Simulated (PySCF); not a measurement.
C3H5P: results and run times by method

C3H5P has 9 atoms, and is taken here with a charge of −1 and with spin multiplicity 2. A run at the CAM-B3LYP-D3(BJ)/ma-def2-TZVP level (176 basis functions) took 30 s in PySCF, on 1 thread of an Intel Xeon at 2.7 GHz. Every run below took under a minute.

Neighbour distances: C–P 1.56 Å, C–C 1.46 to 1.54 Å, C–H 1.11 Å. Single points, run with PySCF 2.14.0 (with in-house routines). Settings: ma-def2-TZVP (176 functions); unrestricted; density fitting. Hardware for each run: 1 thread of an Intel Xeon at 2.7 GHz.

Method            Energy (hartree)  Wall time
BLYP-D3(BJ)       −458.63349        24 s
CAM-B3LYP-D3(BJ)  −458.60602        30 s

On like hardware and at like settings, CAM-B3LYP-D3(BJ) took about 1.2 times as long as BLYP-D3(BJ). The highest filled level lies above zero in at least one run, where the extra charge is then held only by the finite basis.

Each time is the wall time of a single run on a host shared with other jobs, which makes it rough. The results hold for the settings shown, and need not be converged.
